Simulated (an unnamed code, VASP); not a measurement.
# Na2SO4 at 4 levels of theory: results, times and hardware

The system is a crystal of composition Na2SO4. A run at the HSE06 level (14 atoms, 4×4×4 k mesh) finished in 31 s in the unnamed code, on 8 threads of an Intel Xeon 6975P-C (Granite Rapids).

Cell: 14 atoms, space group Fddd, edges of 7.874, 6.827 and 5.715 Å, angles of 77.2°, 57.7° and 45.1°, 12.68 Å³ per atom. Single points with forces and stress, run with the unnamed code. Settings: no spin polarisation.

| Method | Basis | k mesh | Gap (eV) | Pressure (GPa) | Largest force (eV/Å) | Wall time | Hardware |
| --- | --- | --- | --- | --- | --- | --- | --- |
| PBEsol | PAW (an earlier set), 420 eV | 4×4×4 | 5.10 | 0.0 | 0.000 | 5.3 s | 4 threads, Intel Xeon at 2.6 GHz (Ice Lake) |
| r²SCAN | PAW (an earlier set), 500 eV | 6×6×6 | 5.84 | −1.9 | 0.389 | 18 s | 8 threads, Intel Xeon Platinum 8259CL (Cascade Lake) |
| HSE06 | PAW (an earlier set), 420 eV | 4×4×4 | 7.01 | −2.3 | 0.843 | 31 s | 8 threads, Intel Xeon 6975P-C (Granite Rapids) |

No ratio to PBEsol is drawn for r²SCAN or HSE06, since the runs differ in hardware and settings. From PBEsol to HSE06 the gap goes from 5.10 to 7.01 eV.

Starting cell: 14 atoms, space group Fddd, edges of 7.794, 6.761 and 5.655 Å, angles of 77.2°, 57.8° and 45°, 12.30 Å³ per atom. Relaxations of cell and atoms, run with the unnamed code. Settings: a 6×6×6 k mesh; no spin polarisation.

| Method | Basis | Relaxed volume (Å³/atom) | Gap (eV) | Wall time | Hardware | Notes |
| --- | --- | --- | --- | --- | --- | --- |
| PBE | PAW (an earlier set), 420 eV | 13.23 | 4.96 | 44 s | 8 threads, AMD EPYC 7R43 (Zen 3) | also fields on a grid |
| r²SCAN | PAW (an earlier set), 500 eV | 12.49 | 5.94 | 43 s | 8 threads, Arm Neoverse V2 |  |

No ratio is drawn from the two times, since the runs differ in hardware and settings.

Another cell: 14 atoms, space group Fddd, edges of 7.830, 6.796 and 5.679 Å, angles of 77.2°, 57.8° and 45°, 12.48 Å³ per atom. Single point with forces, stress and fields on a grid, run with VASP 6.6.1. Settings: plane waves to 520 eV with PAW (Na_pv, O, S); a 2×2×2 k mesh; no spin polarisation; HSE06 (PRECFOCK = Fast) on one NVIDIA H100 GPU and 1 MPI rank on an AMD EPYC 7R13 (Zen 3). Result: gap 7.12 eV, pressure −1.8 GPa, largest force 0.830 eV/Å.

The forces show that the atoms are well away from equilibrium.

The HSE06 (unnamed code) run was launched with `dft run input.yaml --threads 8 --pin off --max-ram 22528MiB --backend cpu --events-out ev --progress --plain --runs-dir out`.

Each time is the wall time of a single run on a host shared with other jobs, which makes it rough. The times of the unnamed code are those of a development build of December 2026. Gaps are read on the k mesh, which can miss the band edges. Results belong to these settings; their convergence is not shown here.
